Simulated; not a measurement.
# What PBE and CCSD(T) cost for MgZnH2

MgZnH2 has 4 atoms, and is taken here as neutral and with spin multiplicity 1. A run at the CCSD(T)/def2-TZVPP level (124 basis functions) needed 7.0 s, on 2 threads of an Arm Neoverse V1. Every run below took under ten seconds.

Neighbour distances: Mg–Zn 2.64 Å, Zn–H 1.59 Å, Mg–H 1.72 Å. Single points, computed with an electronic-structure code. Settings: def2-TZVPP (124 functions). Hardware for each run: 2 threads of an Arm Neoverse V1.

| Method | Energy (hartree) | Correlation energy (hartree) | HOMO–LUMO gap (eV) | Wall time | Notes |
| --- | --- | --- | --- | --- | --- |
| PBE-D4 | −1980.24098 | – | – | 1.2 s |  |
| r²SCAN-D4 | −1980.59024 | – | – | 2.9 s |  |
| B3LYP-D4 | −1980.71907 | – | – | 1.8 s |  |
| PBE0-D4 | −1980.27852 | – | 4.40 | 1.7 s |  |
| ωB97M-V | −1980.51748 | – | – | 6.5 s |  |
| CCSD(T) | −1979.24553 | −0.70715 | – | 7.0 s | 10 frozen orbitals |

With matching settings and hardware, r²SCAN-D4 took about 2.5 times as long as PBE-D4, ωB97M-V about 5.6 times and CCSD(T) about 6.1 times.

The CCSD(T) run was launched with `dft run in.yaml --threads 2 --pin off --events-out ev --progress --plain --max-ram 4352MiB`.

Each time is the wall time of a single run on a shared host, where other jobs can slow it. The times of the program are those of a development build of December 2026. Unless noted, its times include a search for a lower state from other starts. Results belong to these settings; their convergence is not shown here.
